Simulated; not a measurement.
# Timings for SrGa2Te4: PBE and r²SCAN

The system is a crystal of composition SrGa2Te4. A relaxation of cell and atoms at the r²SCAN level (14 atoms, 4×4×2 k mesh) finished in 3.3 min, on 4 threads of an Intel Xeon Platinum 8259CL (Cascade Lake).

Starting cell: 14 atoms, space group Cccm, edges of 6.717, 6.717 and 11.634 Å, angles of 90°, 90° and 119.8°, 32.54 Å³ per atom. Relaxation of cell and atoms, run with an electronic-structure code. Settings: plane waves to 500 eV with PAW (an earlier set); a 4×4×2 k mesh; no spin polarisation. r²SCAN took 3.3 min on 4 threads of an Intel Xeon Platinum 8259CL (Cascade Lake). Result: relaxed volume 33.78 Å³/atom, gap 0.78 eV.

Starting cell: 14 atoms, space group Cccm, edges of 6.798, 6.798 and 11.852 Å, angles of 90°, 90° and 120.3°, 33.79 Å³ per atom. Relaxation of cell and atoms, computed with an electronic-structure code. Settings: plane waves to 420 eV with PAW; a 6×6×4 k mesh; no spin polarisation. PBE took 11 min on 1 thread of an Arm Neoverse V2. Result: relaxed volume 34.20 Å³/atom, gap 0.45 eV.

The r²SCAN run was launched with `dft run input.yaml --threads 4 --pin off --max-ram 10240MiB --backend cpu --events-out ev --progress --plain --runs-dir out`.

Times are wall-clock times, each measured once on a host shared with other jobs, which makes it rough. The program was a development build of December 2026, and later builds may differ in speed. Gaps are read on the k mesh, which can miss the band edges. Results belong to these settings; their convergence is not shown here.
